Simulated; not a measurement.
# BeGaBSi at 2 levels of theory: results, times and hardware

BeGaBSi has 4 atoms, and is taken here as neutral and with spin multiplicity 3, which need not be its ground state. A run at the CCSD(T)/def2-TZVPP level (140 basis functions) needed 5.2 min, on 1 thread of an Arm Neoverse N1. Every run below took under ten minutes.

Neighbour distances include: Ga–B 2.07 Å, Be–Ga 2.41 Å, B–Si 1.86 Å, Be–Si 2.16 Å. Single points, run with an electronic-structure code. Settings: unrestricted. Hardware for each run: 1 thread of an Arm Neoverse N1.

| Method | Basis | Energy (hartree) | Correlation energy (hartree) | Dipole (D) | Wall time | Notes |
| --- | --- | --- | --- | --- | --- | --- |
| PBE0 | def2-TZVPD (156 functions) | −2253.37915 | – | 2.36 | 37 s | also forces |
| CCSD(T) | def2-TZVPP (140 functions) | −2251.87188 | −0.51269 | – | 5.2 min | 15 frozen orbitals |

No cost ratio is given, since the runs differ in settings. ⟨S²⟩ of the unrestricted determinant reaches 2.32, against 2.00 for a pure spin state. The T1 diagnostic reaches 0.046, so coupled cluster is less dependable here than usual.

The CCSD(T)/def2-TZVPP run was launched with `dft run input.yaml --threads 1 --pin off --max-ram 2610MiB --events-out events.jsonl --progress --plain --runs-dir runs`.

Times are wall-clock times, each measured once on a host shared with other jobs, which makes it rough. The times of the program are those of a development build of December 2026. Unless noted, its times include a search for a lower state from other starts. The results hold for the settings shown, and need not be converged.
